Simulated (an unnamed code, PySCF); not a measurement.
# Timings for C5H3OP: LDA, PBE0 and more

C5H3OP (SMILES C#Cc1cpco1) has 10 atoms, and is taken here as neutral and with spin multiplicity 1. A TDDFT calculation at the PBE0/def2-SVPD level (171 basis functions) took 16 s in PySCF, on 1 thread of an Arm Neoverse V2.

Neighbour distances: C–P 1.71 to 1.76 Å, C–O 1.33 to 1.34 Å, C–C 1.20 to 1.41 Å, C–H 1.05 to 1.08 Å. TDDFT calculations with polarisability, run with PySCF 2.14.0 (with in-house routines). Settings: density fitting. Each one ran with 1 thread of an Arm Neoverse V2.
- LDA (def2-SVPD, 171 functions; 1 singlet and 2 triplets): 14 s; lowest singlet excitation 4.61 eV, HOMO–LUMO gap 3.64 eV
- PBE0 (def2-SVPD, 171 functions; 6 singlets and 2 triplets): 16 s; lowest singlet excitation 4.91 eV, HOMO–LUMO gap 5.42 eV
- WP04 (IGLO-II, 185 functions; 6 singlets and 5 triplets; continuum solvent, tetrahydrofuran): 18 s; lowest singlet excitation 4.67 eV, HOMO–LUMO gap 4.50 eV

No ratio to LDA/def2-SVPD is drawn for PBE0/def2-SVPD or WP04/IGLO-II, since the runs differ in settings.

Neighbour distances: C–P 1.71 to 1.76 Å, C–O 1.33 to 1.34 Å, C–C 1.20 to 1.41 Å, C–H 1.05 to 1.08 Å. Single point, run with the unnamed code. Settings: def2-SVP (117 functions); no search from other starts. r²SCAN-D4 result: energy −608.33235 hartree.

The r²SCAN-D4/def2-SVP run was launched with `dft run input.yaml --threads 2 --pin off --max-ram 4350MiB --events-out events.jsonl --progress --plain --runs-dir runs`.

Times are wall-clock times, each measured once on a shared host, where other jobs can slow it. The unnamed code was a development build of December 2026. The results hold for the settings shown, and need not be converged.
